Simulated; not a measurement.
# BSi2H4F2: results and run times by method

BSi2H4F2 has 9 atoms, and is taken here with a charge of +1 and with spin multiplicity 1. A run at the r²SCAN-D4/def2-SVP level (98 basis functions) needed 5.4 s, on 1 thread of an AMD EPYC (Zen 3). Every run below took under ten seconds.

Neighbour distances include: Si–Si 2.30 Å, Si–F 1.60 Å, B–F 1.33 Å, Si–H 1.47 to 1.50 Å. No bond of normal length joins BH2F and Si2H2F, which come within 2.51 Å. Single points, computed with an electronic-structure code. Hardware for each run: 1 thread of an AMD EPYC (Zen 3).
- r²SCAN-D4 (def2-SVP, 98 functions; no search from other starts): 5.4 s; energy −805.09585 hartree, HOMO–LUMO gap 1.85 eV
- HF (STO-3G, 37 functions): 0.72 s; energy −793.77487 hartree

No cost ratio is given, since the runs differ in settings.

The r²SCAN-D4/def2-SVP run was launched with `dft run input.yaml --threads 1 --pin off --max-ram 2610MiB --events-out events.jsonl --progress --plain --runs-dir runs`.

Each time is the wall time of a single run on a host shared with other jobs, which makes it rough. The program was a development build of December 2026, and later builds may differ in speed. Unless noted, its times include a search for a lower state from other starts. The results hold for the settings shown, and need not be converged.
